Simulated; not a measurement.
# Timings for C2H3ClFNSi: BHLYP, B2GP-PLYP and more

C2H3ClFNSi (SMILES C[Si](F)(Cl)C#N) has 9 atoms, and is taken here as neutral and with spin multiplicity 3, which need not be its ground state. A run at the B2GP-PLYP/ANO-RCC-VTZP level (230 basis functions) took 2.9 min, on 2 threads of an AMD EPYC 7R13 (Zen 3).

Neighbour distances include: Si–Cl 2.03 Å, Si–F 1.58 Å, Si–C 1.83 to 1.85 Å, C–N 1.15 Å. Single points, run with an electronic-structure code. Settings: unrestricted. Each run used 2 threads of an AMD EPYC 7R13 (Zen 3).
- BHLYP (aug-cc-pVDZ, 173 functions; density fitting; also forces): 45 s; energy −982.12877 hartree, dipole 2.62 D
- ωB97 (def2-SVPD, 158 functions): 2.2 min; energy −981.76063 hartree
- B2GP-PLYP (ANO-RCC-VTZP, 230 functions; 14 frozen orbitals; also forces): 2.9 min; energy −983.98546 hartree

No ratio to BHLYP/aug-cc-pVDZ is drawn for B2GP-PLYP/ANO-RCC-VTZP, since the runs differ in settings.

The B2GP-PLYP/ANO-RCC-VTZP run was launched with `dft run in.yaml --threads 2 --pin off --events-out ev --progress --plain --max-ram 32768MiB --backend cpu`.

Each time is the wall time of a single run on a shared host, where other jobs can slow it. The program was a development build of December 2026, and later builds may differ in speed. Unless noted, its times include a search for a lower state from other starts. Results belong to these settings; their convergence is not shown here.
